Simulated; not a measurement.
# Nb3AlC2: results and run times by method

The system is a crystal of composition Nb3AlC2. A relaxation of cell and atoms at the r²SCAN level (12 atoms, 15×15×2 k mesh) finished in 6.3 min, on 1 thread of an Arm Neoverse V2. Every run below took under ten minutes.

Starting cell: 12 atoms, space group P6_3/mmc, edges of 3.139, 3.139 and 19.110 Å, angles of 90°, 90° and 120°, 13.59 Å³ per atom. Relaxations of cell and atoms, run with an electronic-structure code. Settings: a 15×15×2 k mesh; no spin polarisation.
- PBE (plane waves to 420 eV with PAW; also fields on a grid): 3.9 min on 1 thread of an Arm Neoverse V1; relaxed volume 13.52 Å³/atom, no gap
- r²SCAN (plane waves to 500 eV with PAW): 6.3 min on 1 thread of an Arm Neoverse V2; relaxed volume 13.44 Å³/atom, no gap

No ratio is drawn from the two times, since the runs differ in hardware and settings.

The r²SCAN run was launched with `dft run input.yaml --threads 1 --pin off --max-ram 2560MiB --backend cpu --events-out ev --progress --plain --runs-dir out`.

Times are wall-clock times, each measured once on a shared host, where other jobs can slow it. The times of the program are those of a development build of December 2026. Results belong to these settings; their convergence is not shown here.
